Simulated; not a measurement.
# CClLi2Si at 3 levels of theory: results, times and hardware

CClLi2Si (SMILES [Si][C]1[Li]2[Cl]->[Li]21) has 5 atoms, and is taken here as neutral and with spin multiplicity 2. A run at the CCSD(T)/def2-SVP level (68 basis functions) took 22 s, on 1 thread of an Intel Xeon Platinum 8259CL (Cascade Lake). Every run below took under five minutes.

Neighbour distances: Si–C 1.72 Å, Li–Cl 2.19 Å, Li–C 2.06 Å, Li–Li 2.46 Å. Single points, run with an electronic-structure code. Settings: unrestricted. Each run used 1 thread of an Intel Xeon Platinum 8259CL (Cascade Lake).
- PBE0 (def2-TZVPD, 160 functions; also forces): 38 s; energy −802.51913 hartree, dipole 1.12 D
- MP2 (def2-TZVPP, 153 functions; 11 frozen orbitals): 59 s; energy −801.74949 hartree, correlation energy −0.48846 hartree
- CCSD(T) (def2-SVP, 68 functions; 11 frozen orbitals): 22 s; energy −801.33006 hartree, correlation energy −0.37715 hartree

No ratio to PBE0/def2-TZVPD is drawn for MP2/def2-TZVPP or CCSD(T)/def2-SVP, since the runs differ in settings. ⟨S²⟩ of the unrestricted determinant reaches 0.97, against 0.75 for a pure spin state.

The CCSD(T)/def2-SVP run was launched with `dft run input.yaml --threads 1 --pin off --max-ram 2610MiB --events-out events.jsonl --progress --plain --runs-dir runs`.

Each time is the wall time of a single run on a shared host, where other jobs can slow it. The program was a development build of December 2026, and later builds may differ in speed. Unless noted, its times include a search for a lower state from other starts. The results hold for the settings shown, and need not be converged.
